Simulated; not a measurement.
Timings for C4H6S: PBE, CCSD(T) and more

C4H6S (SMILES CC1C=CS1) has 11 atoms, and is taken here as neutral and with spin multiplicity 1. A run at the CCSD(T)/def2-TZVPP level (250 basis functions) needed 3.4 min, on 4 threads of an Arm Neoverse N1. Every run below took under five minutes.

Neighbour distances: C–S 1.76 to 1.86 Å, C–C 1.33 to 1.51 Å, C–H 1.08 to 1.09 Å. Single points, computed with an electronic-structure code. Each one ran with 4 threads of an Arm Neoverse N1.

Method     Basis                       Energy (hartree)  Correlation energy (hartree)  HOMO–LUMO gap (eV)  Dipole (D)  Wall time  Notes
PBE-D4     def2-TZVPP (250 functions)  −553.87840        –                             4.00                1.41        4.5 s      also forces
r²SCAN-D4  def2-TZVPP (250 functions)  −554.12785        –                             4.43                1.52        8.0 s      also forces
B3LYP-D4   def2-TZVPP (250 functions)  −554.28549        –                             5.62                1.46        7.5 s      also forces
PBE0-D4    def2-TZVPP (250 functions)  −553.92860        –                             6.10                –           4.6 s
ωB97X-V    def2-TZVPP (250 functions)  −554.14491        –                             10.56               –           12 s
B2PLYP     def2-TZVPP (250 functions)  −553.97643        –                             –                   –           9.0 s      9 frozen orbitals
MP2        def2-QZVPP (478 functions)  −553.42078        −0.89194                      –                   –           39 s       9 frozen orbitals
CCSD(T)    def2-TZVPP (250 functions)  −553.42957        −0.91890                      –                   –           3.4 min    9 frozen orbitals

At the same numerical settings on the same kind of machine, r²SCAN-D4/def2-TZVPP took about 1.8 times as long as PBE-D4/def2-TZVPP, and B3LYP-D4/def2-TZVPP about 1.7 times. No ratio to PBE-D4/def2-TZVPP is drawn for the other higher levels, since the runs differ in settings.

The CCSD(T)/def2-TZVPP run was launched with:
    dft run in.yaml --threads 4 --pin off --events-out ev --progress --plain --max-ram 10444MiB

Each time is the wall time of a single run on a shared host, where other jobs can slow it. The program was a development build of December 2026, and later builds may differ in speed. Unless noted, its times include a search for a lower state from other starts. Results belong to these settings; their convergence is not shown here.
